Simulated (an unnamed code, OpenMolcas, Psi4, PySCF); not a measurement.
# How long does CCSD(T) take for HBr?

HBr (SMILES Br) has 2 atoms, and is taken here as neutral and with spin multiplicity 3, which need not be its ground state. A run at the CCSD(T)/cc-pVTZ level (57 basis functions) took 3.3 s in the unnamed code, on 1 thread of an Arm Neoverse V2.

Neighbour distances: Br–H 1.42 Å. Single points, run with the unnamed code. Settings: unrestricted.

| Method | Basis | Energy (hartree) | Correlation energy (hartree) | Wall time | Hardware | Notes |
| --- | --- | --- | --- | --- | --- | --- |
| PBE | cc-pVTZ (57 functions) | −2574.18500 | – | 3.6 s | 1 thread, Arm Neoverse V2 |  |
| SVWN5 | cc-pVTZ (57 functions) | −2571.00425 | – | 3.0 s | 1 thread, Arm Neoverse V2 |  |
| r²SCAN | cc-pVTZ (57 functions) | −2574.55708 | – | 8.7 s | 1 thread, Arm Neoverse V2 |  |
| HF | cc-pVTZ (57 functions) | −2572.83318 | – | 0.76 s | 1 thread, Arm Neoverse V2 |  |
| HSE06 | cc-pVTZ (57 functions) | −2574.27924 | – | 3.9 s | 1 thread, Arm Neoverse V2 |  |
| PBE0 | cc-pVTZ (57 functions) | −2574.27480 | – | 3.3 s | 1 thread, Arm Neoverse V2 |  |
| ωB97M-V | cc-pVTZ (57 functions) | −2574.41867 | – | 26 s | 1 thread, Arm Neoverse V2 |  |
| PBE-QIDH | cc-pVTZ (57 functions) | −2573.94487 | – | 3.0 s | 1 thread, Arm Neoverse V2 | 9 frozen orbitals |
| MP2 | cc-pVTZ (57 functions) | −2573.04743 | −0.21426 | 0.96 s | 1 thread, Arm Neoverse V2 | 9 frozen orbitals |
| RPA@PBE | cc-pVTZ (57 functions) | −2573.18418 | −0.36618 | 4.8 s | 1 thread, Arm Neoverse V2 | 9 frozen orbitals |
| CCSD(T) | cc-pVTZ (57 functions) | −2573.07207 | −0.23889 | 3.3 s | 1 thread, Arm Neoverse V2 | 9 frozen orbitals |
| CCSDT | STO-3G (19 functions) | −2544.91758 | 0.00000 | 0.28 s | 1 thread, Arm Neoverse V1 | 9 frozen orbitals |
| CCSDT(Q) | STO-3G (19 functions) | −2544.91758 | 0.00000 | 0.32 s | 1 thread, Arm Neoverse V1 | 9 frozen orbitals |
| CCSDTQ | STO-3G (19 functions) | −2544.91758 | 0.00000 | 1.3 s | 1 thread, Arm Neoverse V1 | 9 frozen orbitals |
| full CI | STO-3G (19 functions) | −2544.91758 | – | 0.12 s | 1 thread, Arm Neoverse V1 | 9 frozen orbitals |

No ratio to PBE/cc-pVTZ is drawn for the higher levels, because of different hardware or settings or searches for a lower state. MP2/cc-pVTZ gives 90 % of the correlation energy of CCSD(T)/cc-pVTZ.

The geometry is the same as above. Single points, run with Psi4 1.11. Settings: cc-pVTZ (57 functions); unrestricted. Hardware for each run: 1 thread of an Intel Xeon at 2.7 GHz.

| Method | Energy (hartree) | Correlation energy (hartree) | Dipole (D) | Notes |
| --- | --- | --- | --- | --- |
| PBE | −2574.18500 | – | 1.34 |  |
| r²SCAN | −2574.55720 | – | 1.34 |  |
| HF | −2572.83318 | – | 1.42 | also forces |
| B3LYP | −2574.60464 | – | 1.34 | also forces |
| DSD-PBEP86 | −2573.69861 | – | – | 9 frozen orbitals; density fitting for correlation |
| MP2 | −2573.04743 | −0.21426 | – | 9 frozen orbitals |
| MP3 | −2573.06223 | −0.22905 | – | 9 frozen orbitals |
| CCSD(T) | −2573.07207 | −0.23889 | – | 9 frozen orbitals |

MP2 gives 90 % of the correlation energy of CCSD(T).

The geometry is the same as above. Single points, computed with PySCF 2.14.0. Settings: SBKJC (10 functions); unrestricted; core potential. Hardware for each run: 1 thread of an Arm Neoverse V1.

| Method | Energy (hartree) | Correlation energy (hartree) | Dipole (D) |
| --- | --- | --- | --- |
| PBE | −13.69547 | – | 0.63 |
| r²SCAN | −13.70555 | – | 0.68 |
| B3LYP | −13.70558 | – | 0.68 |
| B2PLYP | −13.61022 | – | – |
| MP2 | −13.47935 | −0.01605 | – |
| CISD | −13.48410 | −0.02080 | – |
| CCSD(T) | −13.48444 | −0.02114 | – |
| CCSDT | −13.48450 | −0.02120 | – |

No ratio to PBE is drawn for the higher levels, because of a very short run.

The geometry is the same as above. Single points, computed with OpenMolcas 26.06. Settings: cc-pVTZ (57 functions). Each one ran with 1 thread of an Arm Neoverse V2.

| Method | Energy (hartree) | Dipole (D) | Notes |
| --- | --- | --- | --- |
| PBE | −2574.18500 | 1.34 | unrestricted |
| r²SCAN | −2574.55716 | 1.34 | unrestricted |
| HF | −2572.83318 | 1.42 | unrestricted |
| B3LYP | −2574.60465 | 1.34 | unrestricted |
| CCSD(T) | −2573.07208 | – | 9 frozen orbitals; restricted open-shell |

The CCSD(T)/cc-pVTZ (unnamed code) run was launched with `dft run job.yaml --threads 1 --pin off --max-ram 3480MiB --events-out events.jsonl --progress --plain --runs-dir runs`.

Times are wall-clock times, each measured once on a shared host, where other jobs can slow it. The times of the unnamed code are those of a development build of December 2026. Unless noted, its times include a search for a lower state from other starts. The results hold for the settings shown, and need not be converged.
